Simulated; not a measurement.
# Be16Se3S13 at 2 levels of theory: results, times and hardware

The system is a periodic cell of composition Be16Se3S13. A run at the HSE06 level (64 atoms, 1×1×1 shifted k mesh) needed 16 s, on one NVIDIA GB300 GPU and 8 threads of an Arm Neoverse V2. Every run below took under a minute.

Cell: 64 atoms, edges of 9.785 Å, angles of 90°, 14.64 Å³ per atom. Single point with forces, populations and analysis of states, computed with an electronic-structure code. Settings: plane waves to 420 eV with PAW; a 1×1×1 shifted k mesh; no spin polarisation; symmetry off. HSE06 took 16 s on one NVIDIA GB300 GPU and 8 threads of an Arm Neoverse V2. Result: largest force 0.046 eV/Å.

At one k point in this cell, the results of HSE06 may be off.

Starting cell: 64 atoms, space group P1, edges of 9.787 Å, angles of 90°, 14.65 Å³ per atom. Relaxation of the atoms and part of the cell, run with an electronic-structure code. Further output: populations. Settings: plane waves to 420 eV with PAW; a 1×1×1 shifted k mesh; no spin polarisation; symmetry off. PBEsol took 4.8 s on one NVIDIA GB300 GPU and 8 threads of an Arm Neoverse V2. Result: relaxed volume 14.64 Å³/atom, gap 3.51 eV.

The HSE06 run was launched with `dft run in.yaml --threads 8 --pin off --max-ram 118750MiB --runs-dir r --events-out ev --progress --plain --backend cuda --devices 0,`.

Each time is the wall time of a single run on a host shared with other jobs, which makes it rough. Other jobs may have used the GPU too. The times of the program are those of a development build of December 2026. Gaps are read on the k mesh, which can miss the band edges. Results belong to these settings; their convergence is not shown here.
